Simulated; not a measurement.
# How long does CCSD(T) take for CH3F3SZr?

CH3F3SZr has 9 atoms, and is taken here with a charge of +1 and with spin multiplicity 2. A run at the CCSD(T)/def2-SVP level (120 basis functions) finished in 95 s, on 4 threads of an Arm Neoverse V1, building on an earlier run. Every run below took under five minutes.

Neighbour distances include: Zr–S 2.43 Å, Zr–F 1.91 Å, Zr–C 3.06 Å, C–S 1.85 Å. Single points, run with an electronic-structure code. Settings: unrestricted; no search from other starts; core potential. Hardware for each run: 4 threads of an Arm Neoverse V1.
- PBE-D4 (def2-TZVP, 219 functions; started from an earlier run): 4.7 s; energy −784.32288 hartree
- PBE0-D4 (def2-TZVP, 219 functions): 8.5 s; energy −784.31626 hartree
- r²SCANh-D4 (def2-TZVP, 219 functions; started from an earlier run): 14 s; energy −784.61891 hartree
- CCSD(T) (def2-SVP, 120 functions; 9 frozen orbitals; started from an earlier run): 95 s; energy −782.67389 hartree, correlation energy −1.11846 hartree

No ratio to PBE-D4/def2-TZVP is drawn for PBE0-D4/def2-TZVP, r²SCANh-D4/def2-TZVP or CCSD(T)/def2-SVP, because of different settings or a start from an earlier run.

The CCSD(T)/def2-SVP run was launched with `dft run in.yaml --threads 4 --pin off --events-out ev --progress --plain --max-ram 8704MiB`.

Each time is the wall time of a single run on a shared host, where other jobs can slow it. The times of the program are those of a development build of December 2026. Results belong to these settings; their convergence is not shown here.
